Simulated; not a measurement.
# Timings for C2H7OSi: HF and r²SCAN

C2H7OSi (SMILES O[SiH2].[CH2][CH2]) has 11 atoms, and is taken here as neutral and with spin multiplicity 2. A run at the r²SCAN-D4/def2-SVP level (95 basis functions) needed 2.7 s, on 2 threads of an Arm Neoverse V1. Every run below took under ten seconds.

Neighbour distances include: Si–O 1.62 Å, C–C 1.32 Å, Si–H 1.46 Å, O–H 0.97 Å. No bond of normal length joins C2H4 and SiH3O, which come within 2.02 Å. Single points, run with an electronic-structure code. Settings: unrestricted. Each run used 2 threads of an Arm Neoverse V1.
- r²SCAN-D4 (def2-SVP, 95 functions; no search from other starts): 2.7 s; energy −444.74742 hartree
- HF (STO-3G, 31 functions): 0.30 s; energy −438.19506 hartree

No cost ratio is given, since the runs differ in settings. ⟨S²⟩ of the unrestricted determinant reaches 1.01, against 0.75 for a pure spin state.

The r²SCAN-D4/def2-SVP run was launched with `dft run input.yaml --threads 2 --pin off --max-ram 4350MiB --events-out events.jsonl --progress --plain --runs-dir runs`.

Each time is the wall time of a single run on a host shared with other jobs, which makes it rough. The program was a development build of December 2026, and later builds may differ in speed. Unless noted, its times include a search for a lower state from other starts. The results hold for the settings shown, and need not be converged.
